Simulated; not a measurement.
The cost of calculations on NaNH2

The system is a crystal of composition NaNH2. A run at the r²SCAN level (16 atoms, 6×6×6 k mesh) finished in 51 s, on 1 thread of an Arm Neoverse V2. Every run below took under a minute.

Cell: 16 atoms, space group Fddd, edges of 6.881, 6.601 and 6.022 Å, angles of 65.9°, 61.1° and 53°, 11.79 Å³ per atom. Single points with forces, stress, populations and field gradients, computed with an electronic-structure code. Settings: a 6×6×6 k mesh; no spin polarisation. Each run used 1 thread of an Arm Neoverse V2.

Method  Basis        Gap (eV)  Pressure (GPa)  Largest force (eV/Å)  Wall time
PBE     PAW, 420 eV  1.94      0.6             0.010                 22 s
r²SCAN  PAW, 500 eV  2.35      −1.2            0.279                 51 s

No ratio is drawn from the two times, since the runs differ in settings.

The r²SCAN run was launched with:
    dft run input.yaml --threads 1 --pin off --max-ram 2560MiB --backend cpu --events-out ev --progress --plain --runs-dir out

Each time is the wall time of a single run on a shared host, where other jobs can slow it. The program was a development build of December 2026, and later builds may differ in speed. Gaps are read on the k mesh, which can miss the band edges. Results belong to these settings; their convergence is not shown here.
